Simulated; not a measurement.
C2H9AlSSi: results and run times by method

C2H9AlSSi has 14 atoms, and is taken here as neutral and with spin multiplicity 1. A run at the r²SCAN-D4/def2-SVP level (127 basis functions) finished in 2.5 s, on 2 threads of an Intel Xeon Platinum 8488C (Sapphire Rapids).

Neighbour distances include: Al–S 2.45 Å, C–S 1.90 Å, Si–C 1.90 Å, Al–C 1.98 to 2.01 Å. Single points, run with an electronic-structure code. Each one ran with 2 threads of an Intel Xeon Platinum 8488C (Sapphire Rapids).

Method     Basis                     Energy (hartree)  HOMO–LUMO gap (eV)  Wall time  Notes
r²SCAN-D4  def2-SVP (127 functions)  −1011.25527       5.41                2.5 s      no search from other starts
HF         STO-3G (46 functions)     −997.85873        –                   0.28 s

No cost ratio is given, since the runs differ in settings.

The r²SCAN-D4/def2-SVP run was launched with:
    dft run input.yaml --threads 2 --pin off --max-ram 5220MiB --events-out events.jsonl --progress --plain --runs-dir runs

Each time is the wall time of a single run on a shared host, where other jobs can slow it. The times of the program are those of a development build of December 2026. Unless noted, its times include a search for a lower state from other starts. Results belong to these settings; their convergence is not shown here.
